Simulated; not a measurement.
# What r²SCAN and HSE06 cost for InGe63

The system is a supercell of composition InGe63 with a charge of +1 per cell. A run at the HSE06 level (64 atoms, 1×1×1 shifted k mesh) finished in 66 s, on one NVIDIA GB300 GPU and 8 threads of an Arm Neoverse V2. Every run below took under five minutes.

Cell: 64 atoms, edges of 11.351 Å, angles of 90°, 22.85 Å³ per atom. Single points with forces, populations and analysis of states, computed with an electronic-structure code. Settings: a 1×1×1 shifted k mesh; no spin polarisation; symmetry off. Each run used one NVIDIA GB300 GPU and 8 threads of an Arm Neoverse V2.

| Method | Basis | Gap (eV) | Largest force (eV/Å) | Wall time |
| --- | --- | --- | --- | --- |
| r²SCAN | PAW, 500 eV | 0.11 | 0.087 | 8.5 s |
| HSE06 | PAW, 420 eV | – | 0.149 | 66 s |

No ratio is drawn from the two times, since the runs differ in settings. At one k point in this cell, the results of HSE06 may be off.

The HSE06 run was launched with `dft run in.yaml --threads 8 --pin off --max-ram 118750MiB --runs-dir r --events-out ev --progress --plain --backend cuda --devices 0,`.

Each time is the wall time of a single run on a shared host, where other jobs can slow it. Other jobs may have used the GPU too. The times of the program are those of a development build of December 2026. Gaps lie between the cell's highest filled and lowest empty level on the k mesh. Results belong to these settings; their convergence is not shown here.
